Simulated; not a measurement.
# Timings for BSi64C63: PBE, HSE06 and more

The system is a supercell of composition BSi64C63 with a charge of −1 per cell. A run at the HSE06 level (128 atoms, 1×1×1 shifted k mesh) finished in 17 s, on one NVIDIA H100 GPU and 4 threads of an AMD EPYC 7R13 (Zen 3), building on an earlier run.

Cell: 128 atoms, edges of 12.388 Å, angles of 60°, 10.50 Å³ per atom. Single points with forces, run with an electronic-structure code. Settings: no spin polarisation. Each run used one NVIDIA H100 GPU and 4 threads of an AMD EPYC 7R13 (Zen 3).

| Method | Basis | k mesh | Gap (eV) | Largest force (eV/Å) | Wall time | Notes |
| --- | --- | --- | --- | --- | --- | --- |
| PBE | PAW (an earlier set), 420 eV | 2×2×2 shifted | 1.39 | 0.071 | 8.8 s | started from an earlier run; also populations and analysis of states |
| r²SCAN | PAW (an earlier set), 500 eV | 2×2×2 shifted | 1.72 | 0.064 | 5.1 s |  |
| HSE06 | PAW (an earlier set), 420 eV | 1×1×1 shifted | 2.25 | 0.059 | 17 s | started from an earlier run; also populations and analysis of states |

No ratio to PBE is drawn for r²SCAN or HSE06, since the runs differ in settings.

Times are wall-clock times, each measured once on a host shared with other jobs, which makes it rough. Other jobs may have used the GPU too. The program was a development build of December 2026, and later builds may differ in speed. Gaps lie between the cell's highest filled and lowest empty level on the k mesh. Results belong to these settings; their convergence is not shown here.
